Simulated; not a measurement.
# Timings for CaSe: r²SCAN and HSE06

The system is a periodic cell of composition CaSe. A run at the HSE06 level (64 atoms, 1×1×1 k mesh) finished in 56 s, on one NVIDIA H100 GPU and 4 threads of an AMD EPYC 7R13 (Zen 3). Every run below took under a minute.

Cell: 64 atoms, space group Fm-3m, edges of 11.737 Å, angles of 90°, 25.26 Å³ per atom. Single points with forces, populations, fields on a grid and analysis of states, computed with an electronic-structure code. Settings: a 1×1×1 k mesh; no spin polarisation. Hardware for each run: one NVIDIA H100 GPU and 4 threads of an AMD EPYC 7R13 (Zen 3).

| Method | Basis | Gap (eV) | Wall time |
| --- | --- | --- | --- |
| r²SCAN | PAW, 500 eV | 2.40 | 7.6 s |
| HSE06 | PAW, 420 eV | 2.90 | 56 s |

No cost ratio is given, since the runs differ in settings.

The HSE06 run was launched with `dft run in.yaml --threads 4 --pin off --max-ram 42750MiB --runs-dir r --events-out ev --progress --plain --backend cuda --devices 0, --max-vram 37GiB`.

Times are wall-clock times, each measured once on a shared host, where other jobs can slow it. Other jobs may have used the GPU too. The program was a development build of December 2026, and later builds may differ in speed. Gaps are read on the k mesh, which can miss the band edges. Results belong to these settings; their convergence is not shown here.
